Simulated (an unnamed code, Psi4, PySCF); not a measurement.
# SrF: results and run times by method

SrF (SMILES [F][Sr]) has 2 atoms, and is taken here as neutral and with spin multiplicity 2.

Neighbour distances: Sr–F 1.94 Å. Single points, computed with the unnamed code. Settings: STO-3G (27 functions); unrestricted. Each run used 1 thread of an Arm Neoverse V1.

| Method | Energy (hartree) | Correlation energy (hartree) | Wall time | Notes |
| --- | --- | --- | --- | --- |
| PBE | −3198.29438 | – | 2.3 s |  |
| SVWN5 | −3194.09259 | – | 2.2 s |  |
| r²SCAN | −3198.90856 | – | 7.2 s |  |
| HF | −3197.02879 | – | 0.38 s |  |
| HSE06 | −3198.53584 | – | 3.6 s |  |
| PBE0 | −3198.53560 | – | 2.7 s |  |
| ωB97M-V | −3198.97146 | – | 34 s |  |
| B2PLYP | −3198.40874 | – | 4.2 s | 15 frozen orbitals |
| MP2 | −3197.05730 | −0.02851 | 0.58 s | 15 frozen orbitals |
| RPA@PBE | −3197.11233 | −0.11677 | 2.9 s | 15 frozen orbitals |
| CCSD(T) | −3197.07201 | −0.04322 | 0.85 s | 15 frozen orbitals |
| CCSDT | −3197.07179 | −0.04300 | 1.9 s | 15 frozen orbitals |
| CCSDT(Q) | −3197.07330 | −0.04451 | 4.2 s | 15 frozen orbitals |
| CCSDTQ | −3197.07233 | −0.04354 | 72 s | 15 frozen orbitals |
| full CI | −3197.07232 | – | 1.2 s | 15 frozen orbitals |

No ratio to PBE is drawn for the higher levels, because of different settings or searches for a lower state. CCSDTQ lies 0.32 millihartree below CCSD(T).

Neighbour distances at the start: Sr–F 2.08 Å. Geometry optimisations, run with the unnamed code. Settings: unrestricted.

| Method | Basis | Energy (hartree) | Correlation energy (hartree) | Dipole (D) | Wall time | Hardware | Notes |
| --- | --- | --- | --- | --- | --- | --- | --- |
| LDA | def2-QZVPPD (129 functions) | −129.92838 | – | 3.39 | 1.4 s | 4 threads, Intel Xeon 6975P-C (Granite Rapids) | core potential |
| r²SCAN | def2-QZVPPD (129 functions) | −130.63748 | – | 3.27 | 4.1 s | 4 threads, Intel Xeon 6975P-C (Granite Rapids) | core potential |
| PBE0 | def2-QZVPPD (129 functions) | −130.56302 | – | 3.19 | 2.5 s | 4 threads, Intel Xeon 6975P-C (Granite Rapids) | core potential |
| MP2 | aug-cc-pwCVTZ_aug-cc-pwCVTZ-X2C-on-Sr | −3277.52668 | −0.49745 | – | 10 s | 8 threads, Arm Neoverse V1 | 15 frozen orbitals; scalar-relativistic |
| CCSD(T) | aug-cc-pwCVTZ_aug-cc-pwCVTZ-X2C-on-Sr | −3277.55201 | −0.52278 | – | 4.5 min | 8 threads, Arm Neoverse V1 | 15 frozen orbitals; scalar-relativistic |

No ratio to LDA/def2-QZVPPD is drawn for the higher levels, because of different hardware or settings or possibly different numbers of steps. MP2/aug-cc-pwCVTZ_aug-cc-pwCVTZ-X2C-on-Sr gives 95 % of the correlation energy of CCSD(T)/aug-cc-pwCVTZ_aug-cc-pwCVTZ-X2C-on-Sr.

Neighbour distances: Sr–F 1.94 Å. Single points, run with PySCF 2.14.0. Settings: STO-3G (27 functions); unrestricted.

| Method | Energy (hartree) | Correlation energy (hartree) | Dipole (D) | Hardware | Notes |
| --- | --- | --- | --- | --- | --- |
| PBE | −3198.29438 | – | 1.40 | 1 thread, Intel Xeon Platinum 8375C (Ice Lake) |  |
| r²SCAN | −3198.90863 | – | 1.83 | 1 thread, Intel Xeon Platinum 8375C (Ice Lake) |  |
| HF | −3197.02879 | – | 3.27 | 1 thread, Arm Neoverse V2 |  |
| PBE0 | −3198.53560 | – | 1.83 | 1 thread, Intel Xeon Platinum 8375C (Ice Lake) |  |
| B2PLYP | −3198.40874 | – | – | 1 thread, Intel Xeon Platinum 8375C (Ice Lake) | 15 frozen orbitals |
| MP2 | −3197.05730 | −0.02851 | – | 1 thread, Intel Xeon Platinum 8375C (Ice Lake) | 15 frozen orbitals |
| CISD | −3197.06685 | −0.03806 | – | 1 thread, Intel Xeon Platinum 8375C (Ice Lake) | 15 frozen orbitals |
| CCSD(T) | −3197.07201 | −0.04322 | – | 1 thread, Intel Xeon Platinum 8375C (Ice Lake) | 15 frozen orbitals |
| CCSDT | −3197.07179 | −0.04300 | – | 1 thread, Intel Xeon Platinum 8375C (Ice Lake) | 15 frozen orbitals |

CCSDT lies 0.22 millihartree above CCSD(T).

Neighbour distances: Sr–F 2.08 Å. Single points, computed with Psi4 1.11. Settings: def2-TZVPP (71 functions); unrestricted; core potential.

| Method | Energy (hartree) | Correlation energy (hartree) | Dipole (D) | Hardware | Notes |
| --- | --- | --- | --- | --- | --- |
| PBE | −130.56443 | – | 3.39 | 1 thread, Intel Xeon at 2.5 GHz (Skylake/Cascade Lake) |  |
| r²SCAN | −130.62880 | – | 3.44 | 1 thread, AMD EPYC 9R45 (Zen 5) | also forces |
| HF | −129.90648 | – | 3.08 | 1 thread, Intel Xeon at 2.5 GHz (Skylake/Cascade Lake) |  |
| ωB97M-V | −130.56399 | – | 3.50 | 1 thread, AMD EPYC 9R45 (Zen 5) |  |
| B2PLYP | −130.54241 | – | – | 1 thread, AMD EPYC 9R45 (Zen 5) | 1 frozen orbital; density fitting for correlation |
| MP2 | −130.36477 | −0.45829 | – | 1 thread, Intel Xeon at 2.5 GHz (Skylake/Cascade Lake) | 1 frozen orbital |
| MP3 | −130.36983 | −0.46335 | – | 1 thread, AMD EPYC 9R45 (Zen 5) | 1 frozen orbital |
| CCSD(T) | −130.38698 | −0.48051 | – | 1 thread, Intel Xeon at 2.5 GHz (Skylake/Cascade Lake) | 1 frozen orbital |

No ratio to PBE is drawn for the higher levels, since the runs differ in hardware or settings. MP2 gives 95 % of the correlation energy of CCSD(T). A busy host probably lengthened the run of CCSD(T).

The CCSD(T)/def2-TZVPP run was launched with `python calc.py`.

Times are wall-clock times, each measured once on a shared host, where other jobs can slow it. The times of the unnamed code are those of a development build of December 2026. Unless noted, its times include a search for a lower state from other starts. The results hold for the settings shown, and need not be converged.
